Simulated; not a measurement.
# What PBE and HSE06 cost for W17CuSe36

The system is a supercell of composition W17CuSe36 with a charge of −3 per cell. A run at the HSE06 level (54 atoms, 1×1×1 shifted k mesh) took 2.8 min, on one NVIDIA H100 GPU and 2 threads of an AMD EPYC 7R13 (Zen 3), building on an earlier run.

Cell: 54 atoms, edges of 9.750, 9.750 and 12.826 Å, angles of 90°, 90° and 120°, 19.55 Å³ per atom. Single points with forces, computed with an electronic-structure code. Settings: a 1×1×1 shifted k mesh; spin-polarised; total moment held. Each run used one NVIDIA H100 GPU and 2 threads of an AMD EPYC 7R13 (Zen 3).

| Method | Basis | Gap (eV) | Largest force (eV/Å) | Net moment (μB) | Wall time | Notes |
| --- | --- | --- | --- | --- | --- | --- |
| LDA | PAW (an earlier set), 420 eV | 0.07 | 0.501 | 2.00 | 17 s |  |
| PBE | PAW (an earlier set), 550 eV | 0.12 | 0.016 | 2.00 | 15 s |  |
| r²SCAN | PAW (an earlier set), 500 eV | 0.19 | 0.446 | 2.00 | 18 s |  |
| HSE06 | PAW (an earlier set), 420 eV | – | 0.646 | – | 2.8 min | started from an earlier run; also populations, field gradients and analysis of states |

No ratio to PBE is drawn for r²SCAN or HSE06, since the runs differ in settings. At one k point in this cell, the results of HSE06 may be off.

Each time is the wall time of a single run on a shared host, where other jobs can slow it. Other jobs may have used the GPU too. The times of the program are those of a development build of December 2026. With spin, its times can include a search for a lower state. Gaps lie between the cell's highest filled and lowest empty level on the k mesh. The 1×1×1 mesh is coarse, and a denser one would cost more. Results belong to these settings; their convergence is not shown here.
